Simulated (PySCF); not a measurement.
# Timings for BH4O3: ωB97X and PBE0

BH4O3 (SMILES OB(O)[OH2+]) has 8 atoms, and is taken here with a charge of +1 and with spin multiplicity 1. An NMR calculation at the PBE0/pcSseg-2 level (200 basis functions) needed 22 s in PySCF, on 1 thread of an Arm Neoverse N1. Every run below took under a minute.

Neighbour distances: B–O 1.32 to 1.49 Å, O–H 0.96 to 0.97 Å. NMR calculation with field gradients and fields on a grid, run with PySCF 2.14.0 (with in-house routines). Settings: pcSseg-2 (200 functions); density fitting. PBE0 took 22 s on 1 thread of an Arm Neoverse N1. Result: mean H shielding 25.20 ppm, HOMO–LUMO gap 9.95 eV.

Another geometry was used too. Neighbour distances: B–O 1.31 to 1.50 Å, O–H 0.96 to 0.98 Å. Single point, run with PySCF 2.14.0 (with in-house routines). Settings: def2-TZVP (148 functions); density fitting. ωB97X-D3(BJ) took 6.4 s on 1 thread of an Arm Neoverse N1. Result: energy −252.94519 hartree, HOMO–LUMO gap 14.14 eV.

Times are wall-clock times, each measured once on a host shared with other jobs, which makes it rough. The results hold for the settings shown, and need not be converged.
